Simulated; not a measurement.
# How long does PBE0 take for BSi2H5O2?

BSi2H5O2 (SMILES B1O[SiH2][SiH2]O1) has 10 atoms, and is taken here as neutral and with spin multiplicity 3, which need not be its ground state. A run at the PBE0/def2-TZVPD level (248 basis functions) needed 27 s, on 2 threads of an Intel Xeon Platinum 8259CL (Cascade Lake). Every run below took under a minute.

Neighbour distances include: Si–Si 2.35 Å, Si–O 1.70 Å, B–O 1.37 Å, Si–H 1.49 Å. Single point, computed with an electronic-structure code. Settings: def2-TZVPD (248 functions); unrestricted. PBE0 took 27 s on 2 threads of an Intel Xeon Platinum 8259CL (Cascade Lake). Result: energy −756.91837 hartree.

Another geometry was used too. Neighbour distances include: Si–Si 2.32 Å, Si–O 1.66 Å, B–O 1.35 Å, Si–H 1.47 Å. Single point, computed with an electronic-structure code. Settings: def2-SVP (103 functions); unrestricted; no search from other starts. r²SCAN-D4 took 5.4 s on 2 threads of an Intel Xeon Platinum 8259CL (Cascade Lake). Result: energy −756.77909 hartree.

The PBE0/def2-TZVPD run was launched with `dft run input.yaml --threads 2 --pin off --max-ram 4350MiB --events-out events.jsonl --progress --plain --runs-dir runs`.

Each time is the wall time of a single run on a host shared with other jobs, which makes it rough. The program was a development build of December 2026, and later builds may differ in speed. Unless noted, its times include a search for a lower state from other starts. The results hold for the settings shown, and need not be converged.
